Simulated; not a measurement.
# What HF and r²SCAN cost for C5H5Cl3O

C5H5Cl3O (SMILES OC1C=C(C(Cl)(Cl)Cl)C1) has 14 atoms, and is taken here as neutral and with spin multiplicity 1. A run at the r²SCAN-D4/def2-SVP level (163 basis functions) finished in 3.0 s, on 4 threads of an Arm Neoverse V2. Every run below took under ten seconds.

Neighbour distances include: C–Cl 1.77 to 1.79 Å, C–O 1.39 Å, C–C 1.33 to 1.57 Å, O–H 0.96 Å. Single points, run with an electronic-structure code. Each run used 4 threads of an Arm Neoverse V2.

| Method | Basis | Energy (hartree) | Wall time | Notes |
| --- | --- | --- | --- | --- |
| r²SCAN-D4 | def2-SVP (163 functions) | −1648.42432 | 3.0 s | no search from other starts |
| HF | STO-3G (62 functions) | −1627.42891 | 0.28 s |  |

No ratio is drawn from the two times, since the runs differ in settings.

The r²SCAN-D4/def2-SVP run was launched with `dft run input.yaml --threads 4 --pin off --max-ram 7830MiB --events-out events.jsonl --progress --plain --runs-dir runs`.

Times are wall-clock times, each measured once on a host shared with other jobs, which makes it rough. The program was a development build of December 2026, and later builds may differ in speed. Unless noted, its times include a search for a lower state from other starts. The results hold for the settings shown, and need not be converged.
